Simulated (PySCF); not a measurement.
# C5H5BF2S2 at 2 levels of theory: results, times and hardware

C5H5BF2S2 (SMILES CSc1ccc(B(F)F)s1) has 15 atoms, and is taken here as neutral and with spin multiplicity 1. An NMR calculation at the PBE0/pcSseg-1 level (209 basis functions) took 61 s in PySCF, on 1 thread of an Arm Neoverse N1. Every run below took under five minutes.

Neighbour distances include: C–S 1.72 to 1.80 Å, B–F 1.32 Å, C–C 1.38 to 1.41 Å, B–C 1.53 Å. NMR calculations, computed with PySCF 2.14.0 (with in-house routines). Settings: pcSseg-1 (209 functions); density fitting. Each one ran with 1 thread of an Arm Neoverse N1.
- PBE0 (continuum solvent, chloroform): 61 s; mean C shielding 65.8 ppm, mean H shielding 26.65 ppm, HOMO–LUMO gap 4.81 eV
- WP04: 66 s; mean C shielding 52.1 ppm, mean H shielding 27.27 ppm, HOMO–LUMO gap 3.97 eV

No cost ratio is given, since the runs differ in settings.

Times are wall-clock times, each measured once on a shared host, where other jobs can slow it. The results hold for the settings shown, and need not be converged.
